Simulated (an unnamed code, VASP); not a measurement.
# Timings for IrAg2: r²SCAN

The system is a crystal of composition IrAg2. A relaxation of cell and atoms at the r²SCAN level (3 atoms, 9×9×6 k mesh) needed 5.1 min in the unnamed code, on 2 threads of an Arm Neoverse N1, building on an earlier run.

Starting cell: 3 atoms, space group P-3m1, edges of 3.437, 3.437 and 4.710 Å, angles of 90°, 90° and 120°, 16.06 Å³ per atom. Relaxation of cell and atoms, computed with the unnamed code. Further output: DOS, Bader charges, populations and fields on a grid. Settings: plane waves to 500 eV with PAW; a 9×9×6 k mesh; no spin polarisation; started from an earlier run. r²SCAN took 5.1 min on 2 threads of an Arm Neoverse N1. Result: relaxed volume 15.89 Å³/atom, no gap.

Starting cell: 3 atoms, space group P-3m1, edges of 2.787, 2.787 and 7.290 Å, angles of 90°, 90° and 120°, 16.34 Å³ per atom. Relaxation of cell and atoms, run with VASP 6.6.1. Settings: plane waves to 500 eV with PAW (Ag, Ir); an 18×18×6 k mesh; no spin polarisation; PBE. Result: relaxed volume 16.29 Å³/atom, no gap.

The r²SCAN run was launched with `dft run input.yaml --threads 2 --pin off --max-ram 2560MiB --backend cpu --events-out ev --progress --plain --runs-dir out`.

Each time is the wall time of a single run on a shared host, where other jobs can slow it. The unnamed code was a development build of December 2026, and later builds may differ in speed. The results hold for the settings shown, and need not be converged.
